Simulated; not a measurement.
The cost of calculations on C2H6BeS2

C2H6BeS2 has 11 atoms, and is taken here with a charge of +1 and with spin multiplicity 2. A run at the PBE0-D4/def2-TZVP level (191 basis functions) took 8.0 s, on 2 threads of an Arm Neoverse V2, building on an earlier run. Every run below took under a minute.

Neighbour distances: C–S 1.85 Å, Be–S 1.90 Å, C–H 1.11 Å. Single points, computed with an electronic-structure code. Settings: def2-TZVP (191 functions); unrestricted; no search from other starts; started from an earlier run. Hardware for each run: 2 threads of an Arm Neoverse V2.

Method     Energy (hartree)  Wall time
PBE-D4     −890.28263        5.0 s
r²SCAN-D4  −890.64539        12 s
PBE0-D4    −890.35491        8.0 s

No ratio to PBE-D4 is drawn for r²SCAN-D4 or PBE0-D4, because of a start from an earlier run.

The PBE0-D4 run was launched with:
    dft run in.yaml --threads 2 --pin off --events-out ev --progress --plain --max-ram 4352MiB

Times are wall-clock times, each measured once on a host shared with other jobs, which makes it rough. The times of the program are those of a development build of December 2026. Results belong to these settings; their convergence is not shown here.
